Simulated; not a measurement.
# Ge3Te3: results and run times by method

Ge3Te3 has 6 atoms, and is taken here as neutral and with spin multiplicity 1. A run at the MP2/def2-TZVP level (294 basis functions) needed 20 s, on 4 threads of an Intel Xeon at 2.6 GHz, building on an earlier run.

Neighbour distances: Te–Te 2.74 Å, Ge–Te 2.64 to 2.80 Å, Ge–Ge 2.60 to 2.76 Å. Single points, run with an electronic-structure code. Settings: def2-TZVP (294 functions); no search from other starts; core potential; started from an earlier run. Each one ran with 4 threads of an Intel Xeon at 2.6 GHz.

| Method | Energy (hartree) | Correlation energy (hartree) | HOMO–LUMO gap (eV) | Dipole (D) | Wall time | Notes |
| --- | --- | --- | --- | --- | --- | --- |
| PBE-D4 | −7034.36168 | – | 1.27 | 0.82 | 5.5 s | also forces |
| r²SCAN-D4 | −7035.57023 | – | 1.45 | – | 8.5 s |  |
| HSE06-D4 | −7034.54753 | – | 1.94 | – | 12 s |  |
| LC-ωPBE | −7034.47473 | – | 6.48 | – | 8.0 s |  |
| PBE0-D4 | −7034.54811 | – | 2.66 | – | 15 s |  |
| MP2 | −7029.35920 | −2.12065 | – | – | 20 s | 39 frozen orbitals |

No ratio to PBE-D4 is drawn for the higher levels, since the runs differ in settings.

The MP2 run was launched with `dft run in.yaml --threads 4 --pin off --events-out ev --progress --plain --max-ram 4787MiB`.

Times are wall-clock times, each measured once on a host shared with other jobs, which makes it rough. The times of the program are those of a development build of December 2026. Results belong to these settings; their convergence is not shown here.
